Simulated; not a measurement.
# Ca4Mg3H14 at 2 levels of theory: results, times and hardware

The system is a periodic cell of composition Ca4Mg3H14. A run at the r²SCAN level (21 atoms, 5×5×4 k mesh) needed 47 s, on 1 thread of an Arm Neoverse V2. Every run below took under a minute.

Cell: 21 atoms, space group P-62m, edges of 6.240, 6.240 and 6.860 Å, angles of 90°, 90° and 120°, 11.01 Å³ per atom. Single points with forces and stress, computed with an electronic-structure code. Settings: no spin polarisation.

| Method | Basis | k mesh | Gap (eV) | Pressure (GPa) | Largest force (eV/Å) | Wall time | Hardware | Notes |
| --- | --- | --- | --- | --- | --- | --- | --- | --- |
| PBE | PAW, 420 eV | 3×3×4 | 3.13 | 0.1 | 0.089 | 8.8 s | 1 thread, Arm Neoverse V1 |  |
| r²SCAN | PAW, 500 eV | 5×5×4 | 3.61 | −0.5 | 0.130 | 47 s | 1 thread, Arm Neoverse V2 | also populations, fields on a grid and field gradients |

No cost ratio is given, since the runs differ in hardware and settings.

The r²SCAN run was launched with `dft run input.yaml --threads 1 --pin off --max-ram 2560MiB --backend cpu --events-out ev --progress --plain --runs-dir out`.

Times are wall-clock times, each measured once on a host shared with other jobs, which makes it rough. The program was a development build of December 2026, and later builds may differ in speed. Gaps are read on the k mesh, which can miss the band edges. The results hold for the settings shown, and need not be converged.
